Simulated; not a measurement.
# C4H7N3 at 3 levels of theory: results, times and hardware

C4H7N3 (SMILES Cc1cncn1N) has 14 atoms, and is taken here as neutral and with spin multiplicity 1. A run at the CCSD(T)/def2-SVP level (133 basis functions) finished in 40 s, on 2 threads of an Arm Neoverse V2.

Neighbour distances include: N–N 1.38 Å, C–N 1.31 to 1.38 Å, C–C 1.38 to 1.48 Å, N–H 1.02 Å. Single points, run with an electronic-structure code. Each run used 2 threads of an Arm Neoverse V2.
- MP2 (def2-TZVPP, 315 functions; 7 frozen orbitals): 13 s; energy −320.23353 hartree, correlation energy −1.26330 hartree
- CCSD(T) (def2-SVP, 133 functions; 7 frozen orbitals): 40 s; energy −319.72698 hartree, correlation energy −1.11437 hartree

No ratio is drawn from the two times, since the runs differ in settings.

Another geometry was used too. Neighbour distances include: N–N 1.39 Å, C–N 1.30 to 1.38 Å, C–C 1.37 to 1.49 Å, N–H 1.02 Å. Single point, run with an electronic-structure code. Settings: def2-SVP (133 functions); no search from other starts. r²SCAN-D4 took 3.3 s on 2 threads of an Arm Neoverse V2. Result: energy −320.43989 hartree, HOMO–LUMO gap 5.58 eV.

The CCSD(T)/def2-SVP run was launched with `dft run input.yaml --threads 2 --pin off --max-ram 5220MiB --events-out events.jsonl --progress --plain --runs-dir runs`.

Times are wall-clock times, each measured once on a host shared with other jobs, which makes it rough. The times of the program are those of a development build of December 2026. Unless noted, its times include a search for a lower state from other starts. The results hold for the settings shown, and need not be converged.
